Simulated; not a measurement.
# What PBE and PBE0 cost for Li2Br2

Li2Br2 has 4 atoms, and is taken here as neutral and with spin multiplicity 1. A run at the PBE0-D4/def2-TZVP level (124 basis functions) finished in 2.8 s, on 4 threads of an Arm Neoverse V1. Every run below took under ten seconds.

Neighbour distances: Br–Br 2.93 Å, Li–Br 2.48 Å. Single points, computed with an electronic-structure code. Settings: def2-TZVP (124 functions). Each run used 4 threads of an Arm Neoverse V1.

| Method | Energy (hartree) | HOMO–LUMO gap (eV) | Wall time | Notes |
| --- | --- | --- | --- | --- |
| PBE-D4 | −5162.69599 | 2.37 | 1.1 s | no search from other starts; started from an earlier run |
| r²SCAN-D4 | −5163.48120 | 3.28 | 2.6 s | no search from other starts; started from an earlier run |
| PBE0-D4 | −5162.88738 | 4.04 | 2.8 s |  |

No ratio to PBE-D4 is drawn for r²SCAN-D4 or PBE0-D4, because of different settings or a start from an earlier run.

The PBE0-D4 run was launched with `dft run in.yaml --threads 4 --pin off --events-out ev --progress --plain --max-ram 3916MiB`.

Times are wall-clock times, each measured once on a host shared with other jobs, which makes it rough. The times of the program are those of a development build of December 2026. Unless noted, its times include a search for a lower state from other starts. The results hold for the settings shown, and need not be converged.
